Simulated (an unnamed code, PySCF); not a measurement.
# What PBE and CCSD(T) cost for Si2H6

Si2H6 has 8 atoms, and is taken here with a charge of +1 and with spin multiplicity 2.

Neighbour distances: Si–Si 2.68 Å, Si–H 1.48 Å. Single points, run with the unnamed code. Settings: def2-TZVP (110 functions); unrestricted. Each run used 1 thread of an Arm Neoverse V1.

| Method | Energy (hartree) | Correlation energy (hartree) | Wall time | Notes |
| --- | --- | --- | --- | --- |
| PBE | −581.92409 | – | 3.3 s |  |
| SVWN5 | −579.85147 | – | 1.4 s |  |
| r²SCAN | −582.18061 | – | 7.2 s |  |
| HF | −581.04808 | – | 1.1 s |  |
| B3LYP | −582.29030 | – | 3.9 s |  |
| PBE0-D4 | −581.99017 | – | 3.6 s |  |
| ωB97M-V | −582.16472 | – | 15 s |  |
| B2PLYP | −581.98243 | – | 5.1 s | 10 frozen orbitals |
| MP2 | −581.26073 | −0.21264 | 1.4 s | 10 frozen orbitals |
| CCSD(T) | −581.32008 | −0.27199 | 14 s | 10 frozen orbitals |

No ratio to PBE is drawn for the higher levels, because of different settings or searches for a lower state. MP2 gives 78 % of the correlation energy of CCSD(T).

Another geometry was used too. Neighbour distances: Si–Si 2.69 Å, Si–H 1.48 Å. Single points, computed with PySCF 2.14.0 (with in-house routines). Settings: ma-def2-TZVP (118 functions); unrestricted. Each run used 1 thread of an Arm Neoverse V2.

| Method | Energy (hartree) | Correlation energy (hartree) | Notes |
| --- | --- | --- | --- |
| HF | −581.04843 | – | density fitting |
| PBE0-D3(BJ) | −581.99191 | – | density fitting |
| MP2 | −581.26118 | −0.21272 | 10 frozen orbitals |
| CCSD(T) | −581.32056 | −0.27210 | 10 frozen orbitals |

MP2 gives 78 % of the correlation energy of CCSD(T).

The CCSD(T)/def2-TZVP run was launched with `dft run input.yaml --threads 1 --pin off --max-ram 3480MiB --events-out events.jsonl --progress --plain --runs-dir runs`.

Each time is the wall time of a single run on a host shared with other jobs, which makes it rough. The unnamed code was a development build of December 2026, and later builds may differ in speed. Unless noted, its times include a search for a lower state from other starts. The results hold for the settings shown, and need not be converged.
